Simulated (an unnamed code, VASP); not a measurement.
# Timings for MgInF5: HSE06

The system is a crystal of composition MgInF5. A run at the HSE06 level (7 atoms, 4×2×2 k mesh) needed 41 min in VASP, with 1 MPI rank on an AMD EPYC (Zen 3).

Starting cell: 7 atoms, space group Immm, edges of 3.665, 5.246 and 5.246 Å, angles of 88.5°, 110.4° and 69.6°, 12.47 Å³ per atom. Relaxation of cell and atoms, run with the unnamed code. Settings: plane waves to 500 eV with PAW; a 6×6×6 k mesh; no spin polarisation; r²SCAN. Result: relaxed volume 14.77 Å³/atom, gap 5.44 eV.

Another cell: 7 atoms, space group Immm, edges of 3.653, 5.229 and 5.229 Å, angles of 88.5°, 110.4° and 69.6°, 12.35 Å³ per atom. Single point with forces and stress, computed with VASP 6.6.1. Settings: plane waves to 520 eV with PAW (F, In_d, Mg); a 4×2×2 k mesh; no spin polarisation; symmetry off. HSE06 took 41 min with 1 MPI rank on an AMD EPYC (Zen 3). Result: gap 6.88 eV, pressure 47.1 GPa, largest force 8.804 eV/Å.

The forces show that the atoms are well away from equilibrium. The time of HSE06 includes a first step with PBE, which took 41 s.

Each step of the HSE06 run was launched with `mpirun -np 1 vasp_std > vasp.out`.

Each time is the wall time of a single run on a host shared with other jobs, which makes it rough. Gaps are read on the k mesh, which can miss the band edges. Results belong to these settings; their convergence is not shown here.
